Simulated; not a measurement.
# Timings for C3H3K: HF and r²SCAN

C3H3K (SMILES [K][C]1=CC1) has 7 atoms, and is taken here as neutral and with spin multiplicity 1. A run at the r²SCAN-D4/def2-SVP level (81 basis functions) finished in 2.6 s, on 1 thread of an Arm Neoverse V1. Every run below took under ten seconds.

Neighbour distances: K–C 2.53 Å, C–C 1.31 to 1.54 Å, C–H 1.07 to 1.09 Å. Single points, run with an electronic-structure code. Hardware for each run: 1 thread of an Arm Neoverse V1.
- r²SCAN-D4 (def2-SVP, 81 functions; no search from other starts): 2.6 s; energy −715.65596 hartree
- HF (STO-3G, 31 functions): 0.71 s; energy −706.88539 hartree

No ratio is drawn from the two times, since the runs differ in settings.

The r²SCAN-D4/def2-SVP run was launched with `dft run input.yaml --threads 1 --pin off --max-ram 2610MiB --events-out events.jsonl --progress --plain --runs-dir runs`.

Each time is the wall time of a single run on a host shared with other jobs, which makes it rough. The times of the program are those of a development build of December 2026. Unless noted, its times include a search for a lower state from other starts. The results hold for the settings shown, and need not be converged.
